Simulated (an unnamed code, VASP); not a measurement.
# TiCu2P2 at 2 levels of theory: results, times and hardware

The system is a crystal of composition TiCu2P2. A relaxation of cell and atoms at the r²SCAN+rVV10 level (10 atoms, 6×6×4 k mesh) finished in 2.6 min in the unnamed code, on 4 threads of an Arm Neoverse V1.

Starting cell: 10 atoms, space group C2/m, edges of 5.267, 5.267 and 5.981 Å, angles of 100.1°, 100.1° and 109.5°, 14.91 Å³ per atom. Relaxation of cell and atoms, computed with the unnamed code. Settings: plane waves to 500 eV with PAW; a 6×6×4 k mesh; no spin polarisation. r²SCAN+rVV10 took 2.6 min on 4 threads of an Arm Neoverse V1. Result: relaxed volume 15.24 Å³/atom, no gap.

The cell is the same as at the start above. Single point with forces and stress, run with VASP 6.6.1. Settings: plane waves to 600 eV with PAW (Cu, P, Ti_sv); a 4×4×4 k mesh; no spin polarisation; PBEsol. Result: no gap, pressure 0.3 GPa, largest force 0.032 eV/Å.

The r²SCAN+rVV10 run was launched with `dft run input.yaml --threads 4 --pin off --max-ram 4608MiB --backend cpu --events-out ev --progress --plain --runs-dir out`.

Times are wall-clock times, each measured once on a host shared with other jobs, which makes it rough. The times of the unnamed code are those of a development build of December 2026. The results hold for the settings shown, and need not be converged.
